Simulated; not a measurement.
RbFe3H6Se2O14: results and run times by method

The system is a periodic cell of composition RbFe3H6Se2O14. A run at the r²SCAN level (26 atoms, 6×6×6 k mesh) took 10 min, on 2 threads of an Intel Xeon at 2.5 GHz (Skylake/Cascade Lake).

Cell: 26 atoms, space group R-3m, edges of 7.317 Å, angles of 60.8°, 10.84 Å³ per atom. Single points with forces, stress, populations and field gradients, run with an electronic-structure code. Settings: a 6×6×6 k mesh; spin-polarised. Hardware for each run: 2 threads of an Intel Xeon at 2.5 GHz (Skylake/Cascade Lake).

Method  Basis        Gap (eV)  Pressure (GPa)  Largest force (eV/Å)  Net moment (μB)  Wall time  Notes
PBE+U   PAW, 420 eV  1.70      3.7             0.417                 5.00             12 min     U = 4 eV on Fe; also fields on a grid
r²SCAN  PAW, 500 eV  0.41      −1.7            –                     15.00            10 min

No cost ratio is given, since the runs differ in settings.

The r²SCAN run was launched with:
    dft run input.yaml --threads 2 --pin off --max-ram 5120MiB --backend cpu --events-out ev --progress --plain --runs-dir out

Each time is the wall time of a single run on a shared host, where other jobs can slow it. The program was a development build of December 2026, and later builds may differ in speed. With spin, its times can include a search for a lower state. Gaps are read on the k mesh, which can miss the band edges. Some runs may not have reached the lowest state. The results hold for the settings shown, and need not be converged.
